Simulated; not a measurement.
How long does r²SCAN take for C3H8N2Si2?

C3H8N2Si2 (SMILES N#C[SiH]1CC[SiH2]N1) has 15 atoms, and is taken here as neutral and with spin multiplicity 1. A run at the r²SCAN-D4/def2-SVP level (146 basis functions) took 2.4 s, on 4 threads of an Arm Neoverse V1.

Neighbour distances include: Si–N 1.73 to 1.74 Å, Si–C 1.88 to 1.90 Å, C–N 1.15 Å, C–C 1.54 Å. Single points, computed with an electronic-structure code. Hardware for each run: 4 threads of an Arm Neoverse V1.

Method     Basis                     Energy (hartree)  Wall time  Notes
r²SCAN-D4  def2-SVP (146 functions)  −807.13924        2.4 s      no search from other starts
HF         STO-3G (51 functions)     −795.65869        0.20 s

No cost ratio is given, since the runs differ in settings.

The r²SCAN-D4/def2-SVP run was launched with:
    dft run input.yaml --threads 4 --pin off --max-ram 7830MiB --events-out events.jsonl --progress --plain --runs-dir runs

Each time is the wall time of a single run on a host shared with other jobs, which makes it rough. The program was a development build of December 2026, and later builds may differ in speed. Unless noted, its times include a search for a lower state from other starts. The results hold for the settings shown, and need not be converged.
